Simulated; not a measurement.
# Timings for Zn2Te: PBE, PBE0 and more

Zn2Te has 3 atoms, and is taken here with a charge of −1 and with spin multiplicity 2. A run at the PBE0-D4/def2-TZVPD level (161 basis functions) took 6.5 s, on 4 threads of an Arm Neoverse V1, building on an earlier run.

Neighbour distances: Zn–Te 2.55 Å. Single points, computed with an electronic-structure code. Settings: def2-TZVPD (161 functions); unrestricted; no search from other starts; core potential; started from an earlier run. Each one ran with 4 threads of an Arm Neoverse V1.
- PBE-D4: 3.1 s; energy −3826.38005 hartree
- r²SCAN-D4: 9.5 s; energy −3826.98506 hartree
- PBE0-D4: 6.5 s; energy −3826.42497 hartree

No ratio to PBE-D4 is drawn for r²SCAN-D4 or PBE0-D4, because of a start from an earlier run. The highest filled level lies above zero in at least one run, where the extra charge is then held only by the finite basis.

The PBE0-D4 run was launched with `dft run in.yaml --threads 4 --pin off --events-out ev --progress --plain --max-ram 3916MiB`.

Each time is the wall time of a single run on a shared host, where other jobs can slow it. The program was a development build of December 2026, and later builds may differ in speed. Results belong to these settings; their convergence is not shown here.
